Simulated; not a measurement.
# CH2BI: results and run times by method

CH2BI (SMILES C=BI) has 5 atoms, and is taken here as neutral and with spin multiplicity 1. A run at the CCSD(T)/def2-TZVPP level (140 basis functions) took 28 s, on 2 threads of an Arm Neoverse V1. Every run below took under a minute.

Neighbour distances: B–I 2.04 Å, B–C 1.38 Å, C–H 1.09 Å. Single points, computed with an electronic-structure code. Settings: def2-TZVPP (140 functions); core potential. Hardware for each run: 2 threads of an Arm Neoverse V1.

| Method | Energy (hartree) | Correlation energy (hartree) | HOMO–LUMO gap (eV) | Wall time | Notes |
| --- | --- | --- | --- | --- | --- |
| PBE-D4 | −361.74717 | – | – | 1.3 s |  |
| r²SCAN-D4 | −361.92594 | – | – | 3.0 s |  |
| B3LYP-D4 | −361.95997 | – | – | 1.8 s |  |
| PBE0-D4 | −361.78073 | – | 4.94 | 1.8 s |  |
| ωB97M-V | −361.80140 | – | – | 6.5 s |  |
| CCSD(T) | −361.12427 | −0.76241 | – | 28 s | 6 frozen orbitals |

With matching settings and hardware, r²SCAN-D4 took about 2.3 times as long as PBE-D4, ωB97M-V about 5.0 times and CCSD(T) about 21 times.

The CCSD(T) run was launched with `dft run in.yaml --threads 2 --pin off --events-out ev --progress --plain --max-ram 4352MiB`.

Each time is the wall time of a single run on a shared host, where other jobs can slow it. The times of the program are those of a development build of December 2026. Unless noted, its times include a search for a lower state from other starts. Results belong to these settings; their convergence is not shown here.
